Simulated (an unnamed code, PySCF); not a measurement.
# What r²SCAN cost for C5H5N3

C5H5N3 (SMILES Cc1c[nH]nc1C#N) has 13 atoms, and is taken here as neutral and with spin multiplicity 1.

Neighbour distances include: N–N 1.32 Å, C–N 1.15 to 1.35 Å, C–C 1.38 to 1.49 Å, N–H 1.01 Å. Single points, computed with the unnamed code. Hardware for each run: 4 threads of an Arm Neoverse V2.
- r²SCAN-D4 (def2-SVP, 137 functions; no search from other starts): 1.6 s; energy −357.29698 hartree
- HF (STO-3G, 45 functions): 0.14 s; energy −351.10698 hartree

No ratio is drawn from the two times, since the runs differ in settings.

Another geometry was used too. Neighbour distances include: N–N 1.32 Å, C–N 1.15 to 1.35 Å, C–C 1.37 to 1.49 Å, N–H 1.01 Å. NMR calculation with field gradients, computed with PySCF 2.14.0 (with in-house routines). Settings: pcSseg-1 (161 functions); density fitting; PBE0. Result: mean C shielding 82.2 ppm, mean H shielding 26.89 ppm, HOMO–LUMO gap 6.86 eV.

The r²SCAN-D4/def2-SVP run was launched with `dft run input.yaml --threads 4 --pin off --max-ram 7830MiB --events-out events.jsonl --progress --plain --runs-dir runs`.

Times are wall-clock times, each measured once on a host shared with other jobs, which makes it rough. The times of the unnamed code are those of a development build of December 2026. Unless noted, its times include a search for a lower state from other starts. The results hold for the settings shown, and need not be converged.
